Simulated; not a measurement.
# How long does PBE0-DH take for C5H13B?

C5H13B has 19 atoms, and is taken here with a charge of −1 and with spin multiplicity 2. A run at the PBE0-DH/def2-TZVP level (264 basis functions) finished in 16 s, on 4 threads of an Arm Neoverse V1. Every run below took under a minute.

Neighbour distances: C–C 1.53 to 1.60 Å, B–C 1.57 Å, C–H 1.00 to 1.15 Å, B–H 1.11 to 1.17 Å. The geometry need not be a minimum. Single point, run with an electronic-structure code. Settings: def2-TZVP (264 functions); unrestricted; density fitting. PBE0-DH (6 frozen orbitals) took 16 s on 4 threads of an Arm Neoverse V1. Result: energy −222.95064 hartree.

Another geometry was used too. Neighbour distances: C–C 1.39 to 1.64 Å, B–C 1.56 Å, C–H 0.90 to 1.32 Å, B–H 1.14 Å. No bond of normal length joins C5H11B, H and H, which come within 1.36 Å. The geometry need not be a minimum. Single point with forces, run with an electronic-structure code. Settings: def2-TZVP (264 functions); unrestricted. B2PLYP (6 frozen orbitals) took 48 s on 4 threads of an Arm Neoverse V1. Result: energy −222.77481 hartree.

The PBE0-DH run was launched with `dft run in.yaml --threads 4 --pin off --events-out ev --progress --plain --max-ram 11315MiB`.

Each time is the wall time of a single run on a shared host, where other jobs can slow it. The program was a development build of December 2026, and later builds may differ in speed. Unless noted, its times include a search for a lower state from other starts. Results belong to these settings; their convergence is not shown here.
